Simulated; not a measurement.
# What PBE and r²SCAN cost for PtPb3

The system is a crystal of composition PtPb3. A relaxation of cell and atoms at the r²SCAN level (4 atoms, 4×4×4 k mesh) took 47 s, on 1 thread of an Arm Neoverse V1. Every run below took under a minute.

Starting cell: 4 atoms, space group Fm-3m, edges of 5.697 Å, angles of 60°, 32.69 Å³ per atom. Relaxations of cell and atoms, run with an electronic-structure code. Settings: a 4×4×4 k mesh; no spin polarisation. Each run used 1 thread of an Arm Neoverse V1.

| Method | Basis | Relaxed volume (Å³/atom) | Gap (eV) | Wall time |
| --- | --- | --- | --- | --- |
| PBE | PAW, 420 eV | 26.28 | none | 13 s |
| r²SCAN | PAW, 500 eV | 25.50 | none | 47 s |

No cost ratio is given, since the runs differ in settings.

The r²SCAN run was launched with `dft run input.yaml --threads 1 --pin off --max-ram 2560MiB --backend cpu --events-out ev --progress --plain --runs-dir out`.

Each time is the wall time of a single run on a shared host, where other jobs can slow it. The times of the program are those of a development build of December 2026. Results belong to these settings; their convergence is not shown here.
